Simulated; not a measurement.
# What LDA and CCSD(T) cost for AlBH4SO2

AlBH4SO2 has 9 atoms, and is taken here as neutral and with spin multiplicity 1. A run at the CCSD(T)/def2-TZVPP level (233 basis functions) finished in 57 s, on 4 threads of an Intel Xeon at 2.8 GHz. Every run below took under a minute.

Neighbour distances include: Al–S 2.29 Å, Al–O 1.96 Å, B–S 1.78 Å, Al–B 2.54 Å. Single points, computed with an electronic-structure code. Each run used 4 threads of an Intel Xeon at 2.8 GHz.

| Method | Basis | Energy (hartree) | Correlation energy (hartree) | HOMO–LUMO gap (eV) | Dipole (D) | Wall time | Notes |
| --- | --- | --- | --- | --- | --- | --- | --- |
| LDA | def2-TZVPP (233 functions) | −814.81934 | – | 4.94 | – | 1.3 s |  |
| BLYP-D4 | def2-TZVPP (233 functions) | −818.58147 | – | 4.89 | – | 2.3 s |  |
| B97M-V | def2-TZVPP (233 functions) | −818.42315 | – | 5.60 | – | 6.5 s |  |
| r²SCAN-D4 | def2-TZVPP (233 functions) | −818.46846 | – | 5.84 | 3.49 | 4.2 s | also forces |
| BHLYP-D4 | def2-TZVPP (233 functions) | −818.53500 | – | 8.75 | – | 2.9 s |  |
| HSE06-D4 | def2-TZVPP (233 functions) | −818.14231 | – | 6.26 | – | 3.0 s |  |
| PBE0-D4 | def2-TZVPP (233 functions) | −818.16466 | – | 7.02 | – | 2.8 s |  |
| PBE-QIDH | def2-TZVPP (233 functions) | −817.96503 | – | – | – | 5.5 s | 13 frozen orbitals |
| MP2 | def2-QZVPP (431 functions) | −817.40406 | −0.89749 | – | – | 18 s | 13 frozen orbitals |
| RPA@PBE | def2-TZVPP (233 functions) | −817.75999 | −1.34100 | – | – | 4.4 s | 13 frozen orbitals |
| CCSD(T) | def2-TZVPP (233 functions) | −817.37770 | −0.89775 | – | – | 57 s | 13 frozen orbitals |

On like hardware and at like settings, PBE-QIDH/def2-TZVPP took about 4.2 times as long as LDA/def2-TZVPP, RPA@PBE/def2-TZVPP about 3.4 times and CCSD(T)/def2-TZVPP about 44 times. No ratio to LDA/def2-TZVPP is drawn for r²SCAN-D4/def2-TZVPP or MP2/def2-QZVPP, since the runs differ in settings.

The CCSD(T)/def2-TZVPP run was launched with `dft run in.yaml --threads 4 --pin off --events-out ev --progress --plain --max-ram 10444MiB`.

Times are wall-clock times, each measured once on a host shared with other jobs, which makes it rough. The times of the program are those of a development build of December 2026. Unless noted, its times include a search for a lower state from other starts. The results hold for the settings shown, and need not be converged.
